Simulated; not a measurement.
# LaRh2As2: results and run times by method

The system is a crystal of composition LaRh2As2. A run at the r²SCAN level (10 atoms, 8×8×4 k mesh) took 6.8 min, on 2 threads of an Arm Neoverse N1.

Cell: 10 atoms, space group P4/nmm, edges of 4.347, 4.347 and 9.869 Å, angles of 90°, 18.65 Å³ per atom. Single points with forces, stress and populations, run with an electronic-structure code. Settings: spin-polarised.

| Method | Basis | k mesh | Gap (eV) | Pressure (GPa) | Largest force (eV/Å) | Net moment (μB) | Wall time | Hardware | Notes |
| --- | --- | --- | --- | --- | --- | --- | --- | --- | --- |
| PBE | PAW, 420 eV | 4×4×2 | none | 1.9 | 0.200 | 0.49 | 45 s | 1 thread, Arm Neoverse V2 |  |
| r²SCAN | PAW, 500 eV | 8×8×4 | none | −0.2 | 0.051 | 0.70 | 6.8 min | 2 threads, Arm Neoverse N1 | also Bader charges and fields on a grid |

No ratio is drawn from the two times, since the runs differ in hardware and settings.

The r²SCAN run was launched with `dft run input.yaml --threads 2 --pin off --max-ram 4096MiB --backend cpu --events-out ev --progress --plain --runs-dir out`.

Each time is the wall time of a single run on a host shared with other jobs, which makes it rough. The times of the program are those of a development build of December 2026. With spin, its times can include a search for a lower state. The results hold for the settings shown, and need not be converged.
